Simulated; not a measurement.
# How long does CCSD(T) take for BH2OBrCl2?

BH2OBrCl2 has 7 atoms, and is taken here as neutral and with spin multiplicity 1. A run at the CCSD(T)/def2-TZVPP level (222 basis functions) finished in 55 s, on 8 threads of a virtual AMD Turin. Every run below took under a minute.

Neighbour distances: B–Cl 1.74 to 1.75 Å, B–O 1.35 Å, Br–H 1.43 Å, O–H 0.96 Å. No bond of normal length joins BHOCl2 and HBr, which come within 2.07 Å. The geometry need not be a minimum. Single points, computed with an electronic-structure code. Hardware for each run: 8 threads of a virtual AMD Turin.

| Method | Basis | Energy (hartree) | Correlation energy (hartree) | HOMO–LUMO gap (eV) | Wall time | Notes |
| --- | --- | --- | --- | --- | --- | --- |
| LDA | def2-TZVPP (222 functions) | −3588.69655 | – | – | 1.1 s |  |
| PBE-D4 | def2-TZVPP (222 functions) | −3595.17294 | – | – | 1.4 s |  |
| B97M-V | def2-TZVPP (222 functions) | −3595.33975 | – | – | 2.9 s |  |
| r²SCAN-D4 | def2-TZVPP (222 functions) | −3595.92405 | – | – | 2.0 s |  |
| HF | STO-3G (48 functions) | −3553.32657 | – | – | 0.30 s |  |
| B3LYP-D4 | def2-TZVPP (222 functions) | −3596.12246 | – | – | 2.2 s |  |
| PBE0-D4 | def2-TZVPP (222 functions) | −3595.34029 | – | 7.62 | 3.0 s |  |
| ωB97M-V | def2-TZVPP (222 functions) | −3595.82929 | – | – | 4.1 s |  |
| B2PLYP | def2-TZVPP (222 functions) | −3595.33617 | – | – | 3.4 s | 21 frozen orbitals |
| MP2 | def2-QZVPP (403 functions) | −3593.81193 | −1.38715 | – | 8.5 s | 21 frozen orbitals |
| RPA@PBE | def2-TZVPP (222 functions) | −3593.85827 | −1.57312 | – | 2.7 s | 21 frozen orbitals |
| CCSD(T) | def2-TZVPP (222 functions) | −3593.43171 | −1.08633 | – | 55 s | 21 frozen orbitals |

With matching settings and hardware, B2PLYP/def2-TZVPP took about 2.4 times as long as PBE-D4/def2-TZVPP, RPA@PBE/def2-TZVPP about 1.9 times and CCSD(T)/def2-TZVPP about 39 times. No ratio to PBE-D4/def2-TZVPP is drawn for MP2/def2-QZVPP, since the runs differ in settings.

The CCSD(T)/def2-TZVPP run was launched with `dft run in.yaml --threads 8 --pin off --events-out ev --progress --plain --max-ram 19148MiB`.

Each time is the wall time of a single run on a shared host, where other jobs can slow it. The times of the program are those of a development build of December 2026. Unless noted, its times include a search for a lower state from other starts. The results hold for the settings shown, and need not be converged.
